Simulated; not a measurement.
The cost of calculations on AlSi2HO

AlSi2HO has 5 atoms, and is taken here as neutral and with spin multiplicity 1. A run at the r²SCAN-D4/def2-SVP level (73 basis functions) finished in 1.6 s, on 1 thread of an Intel Xeon 6975P-C (Granite Rapids). Every run below took under ten seconds.

Neighbour distances include: Si–Si 2.22 Å, Al–Si 2.55 to 2.87 Å, Si–O 1.67 Å, Al–O 1.68 Å. Single points, run with an electronic-structure code. Each run used 1 thread of an Intel Xeon 6975P-C (Granite Rapids).

Method     Basis                    Energy (hartree)  HOMO–LUMO gap (eV)  Wall time  Notes
r²SCAN-D4  def2-SVP (73 functions)  −896.76129        0.53                1.6 s      no search from other starts
HF         STO-3G (33 functions)    −884.47071        –                   0.22 s

No cost ratio is given, since the runs differ in settings.

The r²SCAN-D4/def2-SVP run was launched with:
    dft run input.yaml --threads 1 --pin off --max-ram 2610MiB --events-out events.jsonl --progress --plain --runs-dir runs

Times are wall-clock times, each measured once on a shared host, where other jobs can slow it. The times of the program are those of a development build of December 2026. Unless noted, its times include a search for a lower state from other starts. Results belong to these settings; their convergence is not shown here.
